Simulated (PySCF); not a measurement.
# The cost of calculations on C4H5F3OSi

C4H5F3OSi (SMILES FC(F)=C(F)C=CO[SiH3]) has 14 atoms, and is taken here as neutral and with spin multiplicity 1. An NMR calculation at the PBE0/pcSseg-1 level (185 basis functions) took 44 s in PySCF, on 1 thread of an Arm Neoverse N1.

Neighbour distances include: Si–O 1.68 Å, C–F 1.31 to 1.33 Å, C–O 1.34 Å, C–C 1.34 to 1.44 Å. NMR calculations, computed with PySCF 2.14.0 (with in-house routines). Settings: pcSseg-1 (185 functions); density fitting. Each one ran with 1 thread of an Arm Neoverse N1.

| Method | Mean C shielding (ppm) | Mean H shielding (ppm) | HOMO–LUMO gap (eV) | Wall time | Notes |
| --- | --- | --- | --- | --- | --- |
| KT2 | 54.4 | 25.99 | 3.63 | 56 s |  |
| PBE0 | 48.4 | 25.95 | 5.57 | 44 s | continuum solvent, dichloromethane |

No cost ratio is given, since the runs differ in settings.

Each time is the wall time of a single run on a shared host, where other jobs can slow it. The results hold for the settings shown, and need not be converged.
